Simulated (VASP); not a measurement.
# LaB2Ge2 at 2 levels of theory: results, times and hardware

The system is a crystal of composition LaB2Ge2. A run at the HSE06 level (10 atoms, 2×2×3 k mesh) finished in 13 min in VASP, with 4 MPI ranks on an AMD EPYC 7R13 (Zen 3).

Cell: 10 atoms, space group P4/mbm, edges of 6.107, 6.107 and 4.049 Å, angles of 90°, 15.10 Å³ per atom. Single points with forces, stress and fields on a grid, computed with VASP 6.6.1. Settings: no spin polarisation.
- PBE (plane waves to 500 eV with PAW (B, Ge_d, La); 6×6×8 mesh): 5.8 min with 1 MPI rank on an AMD EPYC (Zen 5); no gap, pressure 44.9 GPa, largest force 0.906 eV/Å
- HSE06 (plane waves to 520 eV with PAW (B, Ge_d, La); 2×2×3 mesh; PRECFOCK = Fast): 13 min with 4 MPI ranks on an AMD EPYC 7R13 (Zen 3); no gap, pressure 44.8 GPa, largest force 1.210 eV/Å

No ratio is drawn from the two times, since the runs differ in hardware and settings. The forces show that the atoms are well away from equilibrium. The time of HSE06 includes a first step with PBE, which took 44 s. A busy host probably lengthened the run of HSE06.

Each step of the HSE06 run was launched with `mpirun -np 4 vasp_std > vasp.out`.

Each time is the wall time of a single run on a shared host, where other jobs can slow it. The 2×2×3 mesh is coarse, and a denser one would cost more. The results hold for the settings shown, and need not be converged.
